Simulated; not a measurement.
# What r²SCAN and CCSD(T) cost for C5H7FO2

C5H7FO2 (SMILES CC1(F)CC1C(=O)O) has 15 atoms, and is taken here as neutral and with spin multiplicity 1. A run at the CCSD(T)/def2-SVP level (147 basis functions) needed 35 s, on 4 threads of an Arm Neoverse V2. Every run below took under a minute.

Neighbour distances include: C–F 1.36 Å, C–O 1.20 to 1.34 Å, C–C 1.48 to 1.52 Å, O–H 0.97 Å. Single points, run with an electronic-structure code. Each run used 4 threads of an Arm Neoverse V2.

| Method | Basis | Energy (hartree) | Correlation energy (hartree) | Wall time | Notes |
| --- | --- | --- | --- | --- | --- |
| MP2 | def2-TZVPP (346 functions) | −444.28362 | −1.53245 | 7.2 s | 8 frozen orbitals |
| CCSD(T) | def2-SVP (147 functions) | −443.54244 | −1.31026 | 35 s | 8 frozen orbitals |

No cost ratio is given, since the runs differ in settings.

Another geometry was used too. Neighbour distances include: C–F 1.37 Å, C–O 1.20 to 1.34 Å, C–C 1.48 to 1.52 Å, O–H 0.97 Å. Single point, run with an electronic-structure code. Settings: def2-SVP (147 functions); no search from other starts. r²SCAN-D4 took 1.7 s on 4 threads of an Arm Neoverse V2. Result: energy −444.46584 hartree.

The CCSD(T)/def2-SVP run was launched with `dft run input.yaml --threads 4 --pin off --max-ram 7830MiB --events-out events.jsonl --progress --plain --runs-dir runs`.

Times are wall-clock times, each measured once on a host shared with other jobs, which makes it rough. The program was a development build of December 2026, and later builds may differ in speed. Unless noted, its times include a search for a lower state from other starts. The results hold for the settings shown, and need not be converged.
